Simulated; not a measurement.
# What HF and r²SCAN cost for C4H5BrCl2

C4H5BrCl2 (SMILES ClC(Br)C1CC1Cl) has 12 atoms, and is taken here as neutral and with spin multiplicity 1. A run at the r²SCAN-D4/def2-SVP level (149 basis functions) took 2.7 s, on 4 threads of an Arm Neoverse V2. Every run below took under ten seconds.

Neighbour distances: C–Br 1.97 Å, C–Cl 1.75 to 1.78 Å, C–C 1.49 to 1.50 Å, C–H 1.08 to 1.09 Å. Single points, run with an electronic-structure code. Each run used 4 threads of an Arm Neoverse V2.

| Method | Basis | Energy (hartree) | Wall time | Notes |
| --- | --- | --- | --- | --- |
| r²SCAN-D4 | def2-SVP (149 functions) | −3649.08831 | 2.7 s | no search from other starts |
| HF | STO-3G (61 functions) | −3606.32521 | 0.28 s |  |

No cost ratio is given, since the runs differ in settings.

The r²SCAN-D4/def2-SVP run was launched with `dft run input.yaml --threads 4 --pin off --max-ram 7830MiB --events-out events.jsonl --progress --plain --runs-dir runs`.

Each time is the wall time of a single run on a host shared with other jobs, which makes it rough. The program was a development build of December 2026, and later builds may differ in speed. Unless noted, its times include a search for a lower state from other starts. Results belong to these settings; their convergence is not shown here.
